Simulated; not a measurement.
# How long does PBE0 take for In10As10H28?

In10As10H28 has 48 atoms, and is taken here with a charge of +1 and with spin multiplicity 2. A run at the PBE0-D4/def2-TZVP level (1148 basis functions) needed 33 s, on one NVIDIA H100 GPU and 11 threads of an AMD EPYC 7R13 (Zen 3). Every run below took under a minute.

Neighbour distances: In–As 2.61 to 2.74 Å, In–H 1.72 to 1.74 Å, As–H 1.51 to 1.52 Å. Single points, computed with an electronic-structure code. Settings: def2-TZVP (1148 functions); unrestricted; no search from other starts; density fitting; core potential. Each run used one NVIDIA H100 GPU and 11 threads of an AMD EPYC 7R13 (Zen 3).

| Method | Energy (hartree) | Wall time | Notes |
| --- | --- | --- | --- |
| PBE-D4 | −24273.80816 | 16 s | started from an earlier run |
| PBE0-D4 | −24274.48041 | 33 s |  |

No ratio is drawn from the two times, since the runs differ in settings.

The PBE0-D4 run was launched with `dft run in.yaml --threads 11 --pin off --events-out ev --progress --plain --max-ram 174080MiB --backend cuda --devices 0, --max-vram 75GiB`.

Times are wall-clock times, each measured once on a shared host, where other jobs can slow it. The times of the program are those of a development build of December 2026. The results hold for the settings shown, and need not be converged.
